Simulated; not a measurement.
# What PBE and PBE0 cost for C18H8F6O4

C18H8F6O4 (SMILES FC(F)(F)c1ccc(-c2ccc(-c3ccc(-c4ccc(C(F)(F)F)o4)o3)o2)o1) has 36 atoms, and is taken here as neutral and with spin multiplicity 3, which need not be its ground state. A run at the PBE0-D4/def2-TZVP level (916 basis functions) needed 19 s, on one NVIDIA H100 GPU and 2 threads of an AMD EPYC 7R13 (Zen 3). Every run below took under a minute.

Neighbour distances: C–F 1.34 Å, C–O 1.36 Å, C–C 1.37 to 1.49 Å, C–H 1.09 Å. Single points, run with an electronic-structure code. Settings: def2-TZVP (916 functions); unrestricted; no search from other starts; density fitting. Each run used one NVIDIA H100 GPU and 2 threads of an AMD EPYC 7R13 (Zen 3).

| Method | Energy (hartree) | Wall time | Notes |
| --- | --- | --- | --- |
| PBE-D4 | −1589.56372 | 14 s | started from an earlier run |
| PBE0-D4 | −1589.56747 | 19 s |  |

No ratio is drawn from the two times, since the runs differ in settings.

The PBE0-D4 run was launched with `dft run in.yaml --threads 2 --pin off --events-out ev --progress --plain --max-ram 32768MiB --backend cuda --devices 0, --max-vram 18GiB`.

Each time is the wall time of a single run on a shared host, where other jobs can slow it. Other jobs may have used the GPU too. The program was a development build of December 2026, and later builds may differ in speed. Results belong to these settings; their convergence is not shown here.
